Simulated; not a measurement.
# What PBE and CCSD(T) cost for C3H5BClF

C3H5BClF (SMILES C=C(C)B(F)Cl) has 11 atoms, and is taken here as neutral and with spin multiplicity 1. A run at the CCSD(T)/def2-TZVPP level (267 basis functions) took 67 s, on 4 threads of an AMD EPYC 9R45 (Zen 5). Every run below took under five minutes.

Neighbour distances include: B–Cl 1.76 Å, B–F 1.32 Å, C–C 1.34 to 1.50 Å, B–C 1.55 Å. Single points, run with an electronic-structure code. Each run used 4 threads of an AMD EPYC 9R45 (Zen 5).

| Method | Basis | Energy (hartree) | Correlation energy (hartree) | HOMO–LUMO gap (eV) | Dipole (D) | Wall time | Notes |
| --- | --- | --- | --- | --- | --- | --- | --- |
| PBE-D4 | def2-TZVPP (267 functions) | −701.94689 | – | 4.36 | 1.81 | 1.1 s | also forces |
| r²SCAN-D4 | def2-TZVPP (267 functions) | −702.26783 | – | 4.78 | 1.90 | 1.7 s | also forces |
| PBE0-D4 | def2-TZVPP (267 functions) | −702.00519 | – | 6.41 | – | 1.2 s |  |
| ωB97M-V | def2-TZVPP (267 functions) | −702.31161 | – | 10.72 | 1.86 | 4.1 s | also forces |
| ωB97X-V | def2-TZVPP (267 functions) | −702.28372 | – | 10.94 | – | 3.0 s |  |
| B2PLYP | def2-TZVPP (267 functions) | −702.11045 | – | – | – | 2.5 s | 10 frozen orbitals |
| MP2 | def2-QZVPP (505 functions) | −701.47542 | −1.10509 | – | – | 12 s | 10 frozen orbitals |
| CCSD(T) | def2-TZVPP (267 functions) | −701.46061 | −1.11346 | – | – | 67 s | 10 frozen orbitals |

At the same numerical settings on the same kind of machine, r²SCAN-D4/def2-TZVPP took about 1.5 times as long as PBE-D4/def2-TZVPP, and ωB97M-V/def2-TZVPP about 3.5 times. No ratio to PBE-D4/def2-TZVPP is drawn for the other higher levels, since the runs differ in settings.

The CCSD(T)/def2-TZVPP run was launched with `dft run in.yaml --threads 4 --pin off --events-out ev --progress --plain --max-ram 10444MiB`.

Each time is the wall time of a single run on a host shared with other jobs, which makes it rough. The program was a development build of December 2026, and later builds may differ in speed. Unless noted, its times include a search for a lower state from other starts. The results hold for the settings shown, and need not be converged.
